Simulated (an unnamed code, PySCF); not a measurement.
# C3H7FSn: results and run times by method

C3H7FSn (SMILES C=C[CH2][SnH2][F]) has 12 atoms, and is taken here as neutral and with spin multiplicity 1. A run at the CCSD(T)/def2-TZVPP level (272 basis functions) needed 7.0 min in the unnamed code, on 4 threads of an Arm Neoverse V2.

Neighbour distances include: Sn–F 1.93 Å, Sn–C 2.15 Å, C–C 1.33 to 1.48 Å, Sn–H 1.70 to 1.71 Å. Single points, computed with the unnamed code. Settings: core potential. Hardware for each run: 4 threads of an Arm Neoverse V2.

| Method | Basis | Energy (hartree) | Correlation energy (hartree) | HOMO–LUMO gap (eV) | Dipole (D) | Wall time | Notes |
| --- | --- | --- | --- | --- | --- | --- | --- |
| BLYP-D4 | def2-TZVPP (272 functions) | −432.64934 | – | 4.55 | – | 2.6 s |  |
| revPBE-D4 | def2-TZVPP (272 functions) | −432.75765 | – | 4.65 | – | 2.5 s |  |
| B97M-V | def2-TZVPP (272 functions) | −432.73025 | – | 4.96 | – | 12 s |  |
| r²SCAN-D4 | def2-TZVPP (272 functions) | −432.72340 | – | 5.05 | 2.77 | 5.5 s | also forces |
| HSE06-D4 | def2-TZVPP (272 functions) | −432.51018 | – | 5.72 | – | 3.9 s |  |
| PBE0-D4 | def2-TZVPP (272 functions) | −432.52395 | – | 6.48 | – | 3.6 s |  |
| r²SCANh-D4 | def2-TZVPP (272 functions) | −432.70125 | – | 5.75 | – | 6.5 s |  |
| B2PLYP | def2-TZVPP (272 functions) | −432.38127 | – | – | – | 7.5 s | 8 frozen orbitals |
| MP2 | def2-QZVPP (520 functions) | −431.91535 | −1.35129 | – | – | 30 s | 8 frozen orbitals |
| RPA@PBE | def2-TZVPP (272 functions) | −432.17896 | −1.69397 | – | – | 8.5 s | 8 frozen orbitals |
| CCSD(T) | def2-TZVPP (272 functions) | −431.70370 | −1.15236 | – | – | 7.0 min | 8 frozen orbitals |

On like hardware and at like settings, B2PLYP/def2-TZVPP took about 2.9 times as long as BLYP-D4/def2-TZVPP, RPA@PBE/def2-TZVPP about 3.3 times and CCSD(T)/def2-TZVPP about 160 times. No ratio to BLYP-D4/def2-TZVPP is drawn for r²SCAN-D4/def2-TZVPP or MP2/def2-QZVPP, since the runs differ in settings.

Neighbour distances include: Sn–F 1.93 Å, Sn–C 2.15 Å, C–C 1.33 to 1.48 Å, Sn–H 1.70 to 1.71 Å. Single points with forces, computed with PySCF 2.14.0. Settings: def2-SVP (117 functions); core potential. Each run used 1 thread of an Intel Xeon at 2.7 GHz.

| Method | Energy (hartree) | Correlation energy (hartree) | HOMO–LUMO gap (eV) | Dipole (D) | Notes |
| --- | --- | --- | --- | --- | --- |
| BP86 | −432.59425 | – | 4.75 | 2.56 |  |
| HF | −430.27888 | – | 12.09 | 3.21 |  |
| PBE0 | −432.24557 | – | 6.68 | 2.79 |  |
| MP2 | −430.99083 | −0.71195 | – | – | 8 frozen orbitals |

The CCSD(T)/def2-TZVPP run was launched with `dft run in.yaml --threads 4 --pin off --events-out ev --progress --plain --max-ram 10444MiB`.

Each time is the wall time of a single run on a host shared with other jobs, which makes it rough. The unnamed code was a development build of December 2026, and later builds may differ in speed. Unless noted, its times include a search for a lower state from other starts. Results belong to these settings; their convergence is not shown here.
